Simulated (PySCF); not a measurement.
# The cost of calculations on GeSiP2H6F2

GeSiP2H6F2 (SMILES FP(F)[P]([SiH3])[GeH3]) has 12 atoms, and is taken here as neutral and with spin multiplicity 1. An NMR calculation at the PBE0/pcSseg-1 level (177 basis functions) needed 25 s in PySCF, on 1 thread of an Arm Neoverse V2. Every run below took under five minutes.

Neighbour distances include: Ge–P 2.33 Å, P–P 2.24 Å, Si–P 2.27 Å, P–F 1.61 to 1.62 Å. NMR calculations, run with PySCF 2.14.0 (with in-house routines). Settings: density fitting. Each one ran with 1 thread of an Arm Neoverse V2.
- PBE0 (pcSseg-1, 177 functions; also field gradients and fields on a grid): 25 s; mean H shielding 27.19 ppm, HOMO–LUMO gap 6.20 eV
- ωB97X-D (pcSseg-2, 348 functions): 81 s; mean H shielding 27.28 ppm, HOMO–LUMO gap 9.56 eV

No ratio is drawn from the two times, since the runs differ in settings.

Each time is the wall time of a single run on a host shared with other jobs, which makes it rough. The results hold for the settings shown, and need not be converged.
